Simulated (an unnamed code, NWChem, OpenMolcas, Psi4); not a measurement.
# How long does CCSD(T) take for C4H8?

C4H8 has 12 atoms, and is taken here with a charge of +1 and with spin multiplicity 2. A run at the CCSD(T)/def2-SVP level (96 basis functions) finished in 2.9 min in the unnamed code, on 1 thread of an Arm Neoverse V1.

Neighbour distances: C–C 1.50 Å, C–H 1.08 to 1.09 Å. Single points, computed with the unnamed code. Settings: def2-SVP (96 functions); unrestricted. Hardware for each run: 1 thread of an Arm Neoverse V1.

| Method | Energy (hartree) | Correlation energy (hartree) | Wall time | Notes |
| --- | --- | --- | --- | --- |
| BLYP | −156.62728 | – | 20 s |  |
| PBE | −156.50491 | – | 17 s |  |
| r²SCAN | −156.62438 | – | 42 s |  |
| HF | −155.63974 | – | 17 s |  |
| B3LYP | −156.72671 | – | 21 s |  |
| PBE0 | −156.53259 | – | 24 s |  |
| ωB97M-V | −156.61963 | – | 3.7 min |  |
| B2PLYP | −156.52875 | – | 27 s | 4 frozen orbitals |
| MP2 | −156.17203 | −0.53228 | 14 s | 4 frozen orbitals |
| RPA@PBE | −156.52989 | −0.92855 | 36 s | 4 frozen orbitals |
| CCSD(T) | −156.24707 | −0.60733 | 2.9 min | 4 frozen orbitals |

No ratio to PBE is drawn for the higher levels, because of different settings or searches for a lower state. MP2 gives 88 % of the correlation energy of CCSD(T). The T1 diagnostic reaches 0.050, so coupled cluster is less dependable here than usual.

The geometry is the same as above. Single points, computed with Psi4 1.11. Settings: def2-SVP (96 functions); unrestricted.

| Method | Energy (hartree) | Correlation energy (hartree) | Notes |
| --- | --- | --- | --- |
| PBE | −156.50491 | – |  |
| r²SCAN | −156.62439 | – | also forces |
| HF | −155.63916 | – |  |
| B3LYP | −156.72671 | – |  |
| B2PLYP | −156.52869 | – | 4 frozen orbitals; density fitting for correlation |
| MP2 | −156.17436 | −0.53519 | 4 frozen orbitals |
| MP3 | −156.22066 | −0.58150 | 4 frozen orbitals |
| CCSD | −156.22834 | −0.58918 | 4 frozen orbitals |

No ratio to PBE is drawn for the higher levels, since the runs differ in hardware and settings. MP2 gives 91 % of the correlation energy of CCSD. A busy host probably lengthened the run of MP3.

The geometry is the same as above. Single points, run with NWChem 7.3.0. Settings: def2-SVP (96 functions); unrestricted.

| Method | Energy (hartree) | Correlation energy (hartree) | Notes |
| --- | --- | --- | --- |
| PBE | −156.49376 | – |  |
| r²SCAN | −156.62436 | – |  |
| HF | −155.63974 | – |  |
| B3LYP | −156.72671 | – |  |
| B2PLYP | −156.52875 | – | 4 frozen orbitals |
| MP2 | −156.17203 | −0.53228 | 4 frozen orbitals |

The geometry is the same as above. Single points, computed with OpenMolcas 26.06. Settings: def2-SVP (96 functions); unrestricted. Each run used 1 thread of an Arm Neoverse V1.

| Method | Energy (hartree) |
| --- | --- |
| PBE | −156.50491 |
| r²SCAN | −156.62437 |
| HF | −155.63916 |
| PBE0 | −156.53259 |

The CCSD(T) run was launched with `dft run molecule.yaml --threads 1 --pin off --max-ram 3480MiB --events-out events.jsonl --progress --plain --runs-dir runs`.

Times are wall-clock times, each measured once on a shared host, where other jobs can slow it. The times of the unnamed code are those of a development build of December 2026. Unless noted, its times include a search for a lower state from other starts. The results hold for the settings shown, and need not be converged.
